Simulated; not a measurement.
# The cost of calculations on Si2NH3OF2

Si2NH3OF2 (SMILES N[Si](=O)[SiH](F)F) has 9 atoms, and is taken here as neutral and with spin multiplicity 1. A run at the r²SCAN-D4/def2-SVP level (107 basis functions) needed 2.3 s, on 2 threads of an Intel Xeon Platinum 8259CL (Cascade Lake). Every run below took under ten seconds.

Neighbour distances include: Si–Si 2.27 Å, Si–F 1.60 to 1.61 Å, Si–O 1.51 Å, Si–N 1.70 Å. Single points, computed with an electronic-structure code. Each one ran with 2 threads of an Intel Xeon Platinum 8259CL (Cascade Lake).

| Method | Basis | Energy (hartree) | HOMO–LUMO gap (eV) | Wall time | Notes |
| --- | --- | --- | --- | --- | --- |
| r²SCAN-D4 | def2-SVP (107 functions) | −909.95918 | 4.31 | 2.3 s | no search from other starts |
| HF | STO-3G (41 functions) | −896.60181 | – | 0.30 s |  |

No ratio is drawn from the two times, since the runs differ in settings.

The r²SCAN-D4/def2-SVP run was launched with `dft run input.yaml --threads 2 --pin off --max-ram 4350MiB --events-out events.jsonl --progress --plain --runs-dir runs`.

Each time is the wall time of a single run on a shared host, where other jobs can slow it. The program was a development build of December 2026, and later builds may differ in speed. Unless noted, its times include a search for a lower state from other starts. Results belong to these settings; their convergence is not shown here.
